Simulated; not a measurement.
# What r²SCAN and CCSD(T) cost for C5H6N2OS

C5H6N2OS (SMILES CNC(=S)c1cnco1) has 15 atoms, and is taken here as neutral and with spin multiplicity 1. A run at the CCSD(T)/def2-SVP level (160 basis functions) finished in 56 s, on 4 threads of an Arm Neoverse V2.

Neighbour distances include: C–S 1.67 Å, C–O 1.36 to 1.39 Å, C–N 1.30 to 1.45 Å, C–C 1.38 to 1.46 Å. Single points, computed with an electronic-structure code. Hardware for each run: 4 threads of an Arm Neoverse V2.

| Method | Basis | Energy (hartree) | Correlation energy (hartree) | Wall time | Notes |
| --- | --- | --- | --- | --- | --- |
| MP2 | def2-TZVPP (374 functions) | −775.85630 | −1.60557 | 12 s | 13 frozen orbitals |
| CCSD(T) | def2-SVP (160 functions) | −775.08535 | −1.39944 | 56 s | 13 frozen orbitals |

No ratio is drawn from the two times, since the runs differ in settings.

Another geometry was used too. Neighbour distances include: C–S 1.65 Å, C–O 1.34 to 1.37 Å, C–N 1.29 to 1.44 Å, C–C 1.37 to 1.44 Å. Single point, run with an electronic-structure code. Settings: def2-SVP (160 functions); no search from other starts. r²SCAN-D4 took 2.4 s on 4 threads of an Arm Neoverse V2. Result: energy −776.41838 hartree.

The CCSD(T)/def2-SVP run was launched with `dft run input.yaml --threads 4 --pin off --max-ram 7830MiB --events-out events.jsonl --progress --plain --runs-dir runs`.

Times are wall-clock times, each measured once on a host shared with other jobs, which makes it rough. The program was a development build of December 2026, and later builds may differ in speed. Unless noted, its times include a search for a lower state from other starts. Results belong to these settings; their convergence is not shown here.
